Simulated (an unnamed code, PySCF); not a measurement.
# How long does CCSD(T) take for C5H8O?

C5H8O (SMILES O=CCC1CC1) has 14 atoms, and is taken here as neutral and with spin multiplicity 1. A run at the CCSD(T)/def2-SVP level (124 basis functions) finished in 19 s in the unnamed code, on 2 threads of an Intel Xeon at 2.7 GHz.

Neighbour distances: C–O 1.20 Å, C–C 1.50 to 1.51 Å, C–H 1.08 to 1.11 Å. TDDFT calculations with polarisability, run with PySCF 2.14.0 (with in-house routines). Settings: density fitting. Hardware for each run: 1 thread of an Arm Neoverse V1.

| Method | Basis | Lowest singlet excitation (eV) | HOMO–LUMO gap (eV) | Notes |
| --- | --- | --- | --- | --- |
| BLYP | MINI (38 functions) | 3.92 | 3.61 | 3 singlets and 2 triplets; Tamm–Dancoff |
| B97-2 | pcJ-1 (242 functions) | 4.45 | 6.39 | 6 singlets and 2 triplets; continuum solvent, acetonitrile |
| PBE0 | def2-SVPD (187 functions) | 4.28 | 6.62 | 6 singlets and 2 triplets; also fields on a grid |

No ratio to BLYP/MINI is drawn for B97-2/pcJ-1 or PBE0/def2-SVPD, since the runs differ in settings.

Another geometry was used too. Neighbour distances: C–O 1.20 Å, C–C 1.50 to 1.51 Å, C–H 1.09 to 1.12 Å. Single points, computed with the unnamed code. Each one ran with 2 threads of an Intel Xeon at 2.7 GHz.

| Method | Basis | Energy (hartree) | Correlation energy (hartree) | Wall time | Notes |
| --- | --- | --- | --- | --- | --- |
| MP2 | def2-TZVPP (298 functions) | −269.98170 | −1.06060 | 12 s | 6 frozen orbitals |
| CCSD(T) | def2-SVP (124 functions) | −269.56846 | −0.94977 | 19 s | 6 frozen orbitals |

No ratio is drawn from the two times, since the runs differ in settings.

Neighbour distances: C–O 1.20 Å, C–C 1.50 to 1.51 Å, C–H 1.08 to 1.11 Å. Single point, computed with the unnamed code. Settings: def2-SVP (124 functions); no search from other starts. r²SCAN-D4 took 2.2 s on 2 threads of an Intel Xeon at 2.7 GHz. Result: energy −270.16692 hartree.

The CCSD(T)/def2-SVP run was launched with `dft run input.yaml --threads 2 --pin off --max-ram 4350MiB --events-out events.jsonl --progress --plain --runs-dir runs`.

Times are wall-clock times, each measured once on a host shared with other jobs, which makes it rough. The unnamed code was a development build of December 2026, and later builds may differ in speed. Unless noted, its times include a search for a lower state from other starts. Results belong to these settings; their convergence is not shown here.
